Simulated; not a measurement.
# Timings for Ti14AsN16: LDA, r²SCAN and more

The system is a supercell of composition Ti14AsN16. A run at the r²SCAN level (31 atoms, 3×3×3 k mesh) took 47 s, on 8 threads of an Arm Neoverse N1. Every run below took under a minute.

Cell: 31 atoms, edges of 7.355 Å, angles of 109.5°, 9.88 Å³ per atom. Single points with forces, run with an electronic-structure code. Settings: a 3×3×3 k mesh; no spin polarisation. Each run used 8 threads of an Arm Neoverse N1.

| Method | Basis | Gap (eV) | Largest force (eV/Å) | Wall time |
| --- | --- | --- | --- | --- |
| LDA | PAW (an earlier set), 420 eV | none | 0.231 | 24 s |
| PBEsol | PAW (an earlier set), 420 eV | none | 0.091 | 24 s |
| r²SCAN | PAW (an earlier set), 500 eV | none | 0.268 | 47 s |

No ratio to LDA is drawn for r²SCAN, since the runs differ in settings.

The r²SCAN run was launched with `dft run input.yaml --threads 8 --pin off --max-ram 19783MiB --backend cpu --events-out ev --progress --plain --runs-dir out`.

Times are wall-clock times, each measured once on a host shared with other jobs, which makes it rough. The program was a development build of December 2026, and later builds may differ in speed. The results hold for the settings shown, and need not be converged.
